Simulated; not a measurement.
What LDA and CCSD(T) cost for CH4FNOZn

CH4FNOZn (SMILES [NH2][Zn][O]CF) has 9 atoms, and is taken here as neutral and with spin multiplicity 1. A run at the CCSD(T)/def2-TZVPP level (244 basis functions) needed 4.7 s, on one NVIDIA H100 GPU and 2 threads of an AMD EPYC 7R13 (Zen 3). Every run below took under a minute.

Neighbour distances include: Zn–O 1.81 Å, Zn–N 1.81 Å, C–F 1.43 Å, C–O 1.34 Å. Single points, run with an electronic-structure code.

Method        Basis                       Energy (hartree)  Correlation energy (hartree)  HOMO–LUMO gap (eV)  Dipole (D)  Wall time  Hardware                                            Notes
LDA           def2-TZVPP (244 functions)  −2044.99740       –                             4.30                –           1.7 s      2 threads, AMD EPYC 7R13 (Zen 3)
BLYP-D4       def2-TZVPP (244 functions)  −2049.91612       –                             4.20                –           2.6 s      2 threads, AMD EPYC 7R13 (Zen 3)
B97M-V        def2-TZVPP (244 functions)  −2049.44403       –                             4.70                –           12 s       2 threads, AMD EPYC 7R13 (Zen 3)
r²SCAN-D4     def2-TZVPP (244 functions)  −2049.72922       –                             4.94                1.04        6.5 s      2 threads, AMD EPYC 7R13 (Zen 3)                    also forces
CAM-B3LYP-D4  def2-TZVPP (244 functions)  −2049.90125       –                             8.84                –           6.0 s      2 threads, AMD EPYC 7R13 (Zen 3)
HSE06-D4      def2-TZVPP (244 functions)  −2049.32555       –                             5.82                –           5.5 s      2 threads, AMD EPYC 7R13 (Zen 3)
PBE0-D4       def2-TZVPP (244 functions)  −2049.33969       –                             6.59                –           4.4 s      2 threads, AMD EPYC 7R13 (Zen 3)
B2PLYP        def2-TZVPP (244 functions)  −2049.41525       –                             –                   –           8.6 s      2 threads, AMD EPYC 7R13 (Zen 3)                    13 frozen orbitals
MP2           def2-QZVPP (448 functions)  −2048.43178       −1.48796                      –                   –           4.6 s      1 × NVIDIA H100 + 2 threads, AMD EPYC 7R13 (Zen 3)  13 frozen orbitals
RPA@PBE       def2-TZVPP (244 functions)  −2048.78230       −1.98358                      –                   –           7.5 s      2 threads, AMD EPYC 7R13 (Zen 3)                    13 frozen orbitals
CCSD(T)       def2-TZVPP (244 functions)  −2048.28339       −1.39506                      –                   –           4.7 s      1 × NVIDIA H100 + 2 threads, AMD EPYC 7R13 (Zen 3)  13 frozen orbitals

With matching settings and hardware, PBE0-D4/def2-TZVPP took about 2.7 times as long as LDA/def2-TZVPP, B2PLYP/def2-TZVPP about 5.2 times and RPA@PBE/def2-TZVPP about 4.5 times. No ratio to LDA/def2-TZVPP is drawn for some of the others, because of different hardware or settings or possibly different loads on the hosts.

The CCSD(T)/def2-TZVPP run was launched with:
    dft run in.yaml --threads 2 --pin off --events-out ev --progress --plain --max-ram 20480MiB --backend cuda --devices 0, --max-vram 18GiB

Each time is the wall time of a single run on a host shared with other jobs, which makes it rough. Other jobs may have used the GPU too. The times of the program are those of a development build of December 2026. Unless noted, its times include a search for a lower state from other starts. Results belong to these settings; their convergence is not shown here.
